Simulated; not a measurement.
# How long does CCSD(T) take for C3H12AlNSi?

C3H12AlNSi (SMILES C[Si](C)(C)[NH][AlH2]) has 18 atoms, and is taken here as neutral and with spin multiplicity 1. A run at the CCSD(T)/def2-SVP level (152 basis functions) took 7.5 s, on 4 threads of an AMD EPYC 9R45 (Zen 5). Every run below took under ten seconds.

Neighbour distances include: Si–N 1.76 Å, Si–C 1.88 to 1.89 Å, Al–N 1.79 Å, Al–H 1.58 Å. Single points, run with an electronic-structure code. Each run used 4 threads of an AMD EPYC 9R45 (Zen 5).
- MP2 (def2-TZVPP, 376 functions; 14 frozen orbitals): 3.6 s; energy −707.03183 hartree, correlation energy −0.95713 hartree
- CCSD(T) (def2-SVP, 152 functions; 14 frozen orbitals): 7.5 s; energy −706.56315 hartree, correlation energy −0.87685 hartree

No ratio is drawn from the two times, since the runs differ in settings.

Another geometry was used too. Neighbour distances include: Si–N 1.76 Å, Si–C 1.90 to 1.91 Å, Al–N 1.79 Å, Al–H 1.54 Å. Single point, computed with an electronic-structure code. Settings: def2-SVP (152 functions); no search from other starts. r²SCAN-D4 took 0.74 s on 4 threads of an AMD EPYC 9R45 (Zen 5). Result: energy −707.83827 hartree.

The CCSD(T)/def2-SVP run was launched with `dft run input.yaml --threads 4 --pin off --max-ram 7830MiB --events-out events.jsonl --progress --plain --runs-dir runs`.

Times are wall-clock times, each measured once on a host shared with other jobs, which makes it rough. The times of the program are those of a development build of December 2026. Unless noted, its times include a search for a lower state from other starts. The results hold for the settings shown, and need not be converged.
